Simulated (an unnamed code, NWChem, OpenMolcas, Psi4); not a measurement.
# SO at 15 levels of theory: results, times and hardware

SO (SMILES O=S) has 2 atoms, and is taken here as neutral and with spin multiplicity 1. A run at the CCSD(T)/def2-TZVPPD level (91 basis functions) took 4.8 s in the unnamed code, on 1 thread of an Arm Neoverse V1.

Neighbour distances: S–O 1.48 Å. Single points, computed with the unnamed code.

| Method | Basis | Energy (hartree) | Correlation energy (hartree) | HOMO–LUMO gap (eV) | Wall time | Hardware | Notes |
| --- | --- | --- | --- | --- | --- | --- | --- |
| BLYP | def2-TZVPPD (91 functions) | −473.37431 | – | – | 3.6 s | 1 thread, Arm Neoverse V1 |  |
| PBE | def2-TZVPPD (91 functions) | −473.12837 | – | – | 3.6 s | 1 thread, Arm Neoverse V1 |  |
| r²SCAN | def2-TZVPPD (91 functions) | −473.29941 | – | – | 8.7 s | 1 thread, Arm Neoverse V1 |  |
| HF | def2-TZVPPD (91 functions) | −472.33884 | – | 9.12 | 1.2 s | 1 thread, Arm Neoverse V1 |  |
| B3LYP | def2-TZVPPD (91 functions) | −473.38582 | – | 1.26 | 3.9 s | 1 thread, Arm Neoverse V1 |  |
| PBE0 | def2-TZVPPD (91 functions) | −473.14589 | – | 1.71 | 2.9 s | 1 thread, Arm Neoverse V1 |  |
| ωB97M-V | def2-TZVPPD (91 functions) | −473.33297 | – | 6.42 | 18 s | 1 thread, Arm Neoverse V1 |  |
| B2PLYP | def2-TZVPPD (91 functions) | −473.20155 | – | – | 3.9 s | 1 thread, Arm Neoverse V1 | 6 frozen orbitals |
| MP2 | def2-TZVPPD (91 functions) | −472.74484 | −0.40600 | – | 2.5 s | 1 thread, Arm Neoverse V1 | 6 frozen orbitals |
| RPA@PBE0 | def2-TZVPPD (91 functions) | −472.89910 | −0.57510 | – | 5.4 s | 1 thread, Arm Neoverse V1 | 6 frozen orbitals |
| CCSD(T) | def2-TZVPPD (91 functions) | −472.77751 | −0.43867 | – | 4.8 s | 1 thread, Arm Neoverse V1 | 6 frozen orbitals |
| full CI | STO-3G (14 functions) | −467.01381 | – | – | 0.06 s | 1 thread, AMD EPYC 9R45 (Zen 5) | 6 frozen orbitals |

On like hardware and at like settings, B2PLYP/def2-TZVPPD took about 1.4 times as long as PBE0/def2-TZVPPD, and RPA@PBE0/def2-TZVPPD about 1.9 times. No ratio to PBE0/def2-TZVPPD is drawn for MP2/def2-TZVPPD, CCSD(T)/def2-TZVPPD or full CI/STO-3G, since the runs differ in hardware or settings. MP2/def2-TZVPPD gives 93 % of the correlation energy of CCSD(T)/def2-TZVPPD.

The geometry is the same as above. Single points, computed with Psi4 1.11. Settings: def2-TZVPPD (91 functions). Each one ran with 1 thread of an Intel Xeon Platinum 8259CL (Cascade Lake).

| Method | Energy (hartree) | Correlation energy (hartree) | HOMO–LUMO gap (eV) | Dipole (D) | Notes |
| --- | --- | --- | --- | --- | --- |
| HF | −472.33884 | – | 9.12 | 1.77 | also forces |
| PBE0 | −473.14589 | – | 1.71 | 1.38 |  |
| DSD-PBEP86 | −472.96182 | – | – | – | 6 frozen orbitals; density fitting for correlation |
| MP2 | −472.74484 | −0.40600 | – | – | 6 frozen orbitals |
| MP3 | −472.74791 | −0.40907 | – | – | 6 frozen orbitals |
| CCSD(T) | −472.77751 | −0.43867 | – | – | 6 frozen orbitals |

MP2 gives 93 % of the correlation energy of CCSD(T).

The geometry is the same as above. Single points, computed with NWChem 7.3.0. Settings: def2-TZVPPD (91 functions). Each run used 1 thread of an Intel Xeon Platinum 8488C (Sapphire Rapids).

| Method | Energy (hartree) | Correlation energy (hartree) | HOMO–LUMO gap (eV) | Dipole (D) | Notes |
| --- | --- | --- | --- | --- | --- |
| PBE | −473.12837 | – | – | – |  |
| r²SCAN | −473.29940 | – | – | 1.24 |  |
| HF | −472.33884 | – | 9.12 | 1.77 |  |
| PBE0 | −473.14589 | – | 1.71 | 1.38 |  |
| B2PLYP | −473.20155 | – | – | – | 6 frozen orbitals |
| MP2 | −472.74484 | −0.40600 | – | – | 6 frozen orbitals |
| CCSD(T) | −472.77751 | −0.43867 | – | – | 6 frozen orbitals |

MP2 gives 93 % of the correlation energy of CCSD(T).

The geometry is the same as above. Single points, run with OpenMolcas 26.06. Settings: def2-TZVPPD (91 functions). Each run used 1 thread of an Arm Neoverse V2.

| Method | Energy (hartree) | Correlation energy (hartree) | HOMO–LUMO gap (eV) | Dipole (D) | Notes |
| --- | --- | --- | --- | --- | --- |
| PBE | −473.12837 | – | 0.78 | 1.52 |  |
| TPSS | −473.40182 | – | 0.55 | 1.57 |  |
| HF | −472.33884 | – | 9.12 | 1.77 |  |
| B3LYP | −473.38582 | – | 1.26 | 1.41 |  |
| B2PLYP | −473.20155 | – | – | – | 6 frozen orbitals |
| MP2 | −472.74484 | −0.40600 | – | – | 6 frozen orbitals |
| CCSD(T) | −472.77751 | −0.43867 | – | – | 6 frozen orbitals |

MP2 gives 93 % of the correlation energy of CCSD(T).

The CCSD(T)/def2-TZVPPD (unnamed code) run was launched with `dft run in.yaml --threads 1 --pin off --max-ram 3480MiB --events-out events.jsonl --progress --plain --runs-dir runs`.

Each time is the wall time of a single run on a host shared with other jobs, which makes it rough. The unnamed code was a development build of December 2026, and later builds may differ in speed. Unless noted, its times include a search for a lower state from other starts. Results belong to these settings; their convergence is not shown here.
